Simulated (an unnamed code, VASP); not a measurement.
# Rb2MgS2 at 2 levels of theory: results, times and hardware

The system is a crystal of composition Rb2MgS2. A relaxation of cell and atoms at the r²SCAN+rVV10 level (10 atoms, 4×4×4 k mesh) took 90 s in the unnamed code, on 4 threads of an Arm Neoverse V2.

Starting cell: 10 atoms, space group Cmcm, edges of 7.771, 7.771 and 5.695 Å, angles of 90°, 90° and 121.4°, 29.37 Å³ per atom. Relaxation of cell and atoms, computed with the unnamed code. Settings: plane waves to 500 eV with PAW; a 4×4×4 k mesh; no spin polarisation. r²SCAN+rVV10 took 90 s on 4 threads of an Arm Neoverse V2. Result: relaxed volume 29.13 Å³/atom, gap 1.57 eV.

The cell is the same as at the start above. Single point with forces and stress, computed with VASP 6.6.1. Settings: plane waves to 600 eV with PAW (Mg, Rb_sv, S); a 4×4×4 k mesh; no spin polarisation; PBEsol with 1 MPI rank on an Intel Xeon. Result: gap 0.99 eV, pressure 0.0 GPa, largest force 0.015 eV/Å.

The r²SCAN+rVV10 run was launched with `dft run input.yaml --threads 4 --pin off --max-ram 4608MiB --backend cpu --events-out ev --progress --plain --runs-dir out`.

Each time is the wall time of a single run on a shared host, where other jobs can slow it. The times of the unnamed code are those of a development build of December 2026. Gaps are read on the k mesh, which can miss the band edges. The results hold for the settings shown, and need not be converged.
